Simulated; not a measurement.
# The cost of calculations on TiSi10O24

The system is a supercell of composition TiSi10O24 with a charge of −4 per cell. A run at the HSE06 level (35 atoms, 1×1×1 shifted k mesh) took 19 s, on 8 threads of an Intel Xeon 6975P-C (Granite Rapids).

Cell: 35 atoms, edges of 7.454, 7.454 and 10.042 Å, angles of 70.3°, 70.3° and 71.4°, 13.75 Å³ per atom. Single points with forces, run with an electronic-structure code. Settings: no spin polarisation. Each run used 8 threads of an Intel Xeon 6975P-C (Granite Rapids).
- PBE (plane waves to 420 eV with PAW (an earlier set); 2×2×2 shifted mesh): 4.2 s; gap 3.33 eV, largest force 0.028 eV/Å
- r²SCAN (plane waves to 500 eV with PAW (an earlier set); 1×1×1 shifted mesh): 3.2 s; gap 3.72 eV, largest force 0.633 eV/Å
- HSE06 (plane waves to 420 eV with PAW (an earlier set); 1×1×1 shifted mesh): 19 s; gap 5.11 eV, largest force 1.229 eV/Å

No ratio to PBE is drawn for r²SCAN or HSE06, since the runs differ in settings.

The HSE06 run was launched with `dft run input.yaml --threads 8 --pin off --max-ram 18841MiB --backend cpu --events-out ev --progress --plain --runs-dir out`.

Times are wall-clock times, each measured once on a host shared with other jobs, which makes it rough. The times of the program are those of a development build of December 2026. Gaps lie between the cell's highest filled and lowest empty level on the k mesh. The 1×1×1 mesh is coarse, and a denser one would cost more. Results belong to these settings; their convergence is not shown here.
